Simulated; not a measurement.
# The cost of calculations on COTi

COTi has 3 atoms, and is taken here as neutral and with spin multiplicity 1. A run at the CCSD/STO-3G level (28 basis functions) took 1.6 s, on 1 thread of an Arm Neoverse V2. Every run below took under five minutes.

Neighbour distances: Ti–O 1.94 Å, Ti–C 2.06 Å, C–O 1.22 Å. Single points, run with an electronic-structure code. Each run used 1 thread of an Arm Neoverse V2.

| Method | Basis | Energy (hartree) | Correlation energy (hartree) | Dipole (D) | Wall time | Notes |
| --- | --- | --- | --- | --- | --- | --- |
| PBE | def2-SVP (59 functions) | −962.11504 | – | – | 38 s | unrestricted |
| revPBE | def2-SVP (59 functions) | −962.33385 | – | – | 26 s | unrestricted |
| r²SCAN | def2-SVP (59 functions) | −962.36624 | – | 4.05 | 96 s | unrestricted; also forces |
| HF | def2-SVP (59 functions) | −960.87133 | – | – | 17 s | unrestricted |
| B3LYP | def2-SVP (59 functions) | −962.46994 | – | – | 46 s | unrestricted |
| r²SCANh | def2-SVP (59 functions) | −962.34509 | – | – | 77 s | unrestricted |
| ωB97M-V | def2-SVP (59 functions) | −962.36341 | – | 3.30 | 2.8 min | unrestricted; also forces |
| B2PLYP | def2-SVP (59 functions) | −962.08585 | – | – | 89 s | 11 frozen orbitals; unrestricted |
| MP2 | def2-SVP (59 functions) | −961.32482 | −0.45348 | – | 15 s | 7 frozen orbitals; unrestricted; also forces |
| RPA@PBE | def2-SVP (59 functions) | −961.39071 | −0.63957 | – | 45 s | 11 frozen orbitals; unrestricted |
| CCSD | STO-3G (28 functions) | −951.10899 | −0.25303 | – | 1.6 s | no frozen orbitals; also forces |

No ratio to PBE/def2-SVP is drawn for the higher levels, because of different settings or searches for a lower state. ⟨S²⟩ of the unrestricted determinant reaches 1.84, against 0.00 for a pure spin state.

The CCSD/STO-3G run was launched with `dft run in.yaml --threads 1 --pin off --events-out ev --progress --plain --max-ram 2393MiB`.

Times are wall-clock times, each measured once on a shared host, where other jobs can slow it. The program was a development build of December 2026, and later builds may differ in speed. Unless noted, its times include a search for a lower state from other starts. The results hold for the settings shown, and need not be converged.
